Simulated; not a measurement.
# Timings for C2H2AlO: PBE, CCSD(T) and more

C2H2AlO has 6 atoms, and is taken here as neutral and with spin multiplicity 2. A run at the CCSD(T)/def2-TZVPP level (163 basis functions) took 65 s, on 2 threads of an Intel Xeon Platinum 8375C (Ice Lake).

Neighbour distances include: Al–C 1.86 to 1.89 Å, C–O 1.34 Å, C–C 1.37 Å, O–H 0.96 Å. Single points, run with an electronic-structure code. Settings: def2-TZVPP (163 functions); unrestricted. Each run used 2 threads of an Intel Xeon Platinum 8375C (Ice Lake).

| Method | Energy (hartree) | Correlation energy (hartree) | Wall time | Notes |
| --- | --- | --- | --- | --- |
| PBE-D4 | −394.72794 | – | 3.1 s |  |
| r²SCAN-D4 | −394.92595 | – | 5.5 s |  |
| B3LYP-D4 | −395.05961 | – | 4.5 s |  |
| PBE0-D4 | −394.74786 | – | 5.5 s |  |
| ωB97M-V | −394.96204 | – | 9.5 s |  |
| CCSD(T) | −394.28978 | −0.64289 | 65 s | 8 frozen orbitals |

No ratio to PBE-D4 is drawn for the higher levels, because of different settings or searches for a lower state.

The CCSD(T) run was launched with `dft run in.yaml --threads 2 --pin off --events-out ev --progress --plain --max-ram 4352MiB`.

Times are wall-clock times, each measured once on a host shared with other jobs, which makes it rough. The program was a development build of December 2026, and later builds may differ in speed. Unless noted, its times include a search for a lower state from other starts. Results belong to these settings; their convergence is not shown here.
